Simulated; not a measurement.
# The cost of calculations on CHBrLiSi

CHBrLiSi (SMILES Br[CH]1[Li][Si]1) has 5 atoms, and is taken here as neutral and with spin multiplicity 2. A run at the r²SCAN-D4/def2-SVP level (78 basis functions) took 2.4 s, on 2 threads of an Intel Xeon at 2.7 GHz. Every run below took under ten seconds.

Neighbour distances include: C–Br 2.02 Å, Si–C 1.81 Å, Li–Si 2.47 Å, Li–C 2.21 Å. Single points, run with an electronic-structure code. Settings: unrestricted. Hardware for each run: 2 threads of an Intel Xeon at 2.7 GHz.
- r²SCAN-D4 (def2-SVP, 78 functions; no search from other starts): 2.4 s; energy −2909.30119 hartree
- HF (STO-3G, 38 functions): 1.4 s; energy −2875.50785 hartree

No ratio is drawn from the two times, since the runs differ in settings. ⟨S²⟩ of the unrestricted determinant reaches 0.91, against 0.75 for a pure spin state.

The r²SCAN-D4/def2-SVP run was launched with `dft run input.yaml --threads 2 --pin off --max-ram 4350MiB --events-out events.jsonl --progress --plain --runs-dir runs`.

Times are wall-clock times, each measured once on a host shared with other jobs, which makes it rough. The program was a development build of December 2026, and later builds may differ in speed. Unless noted, its times include a search for a lower state from other starts. The results hold for the settings shown, and need not be converged.
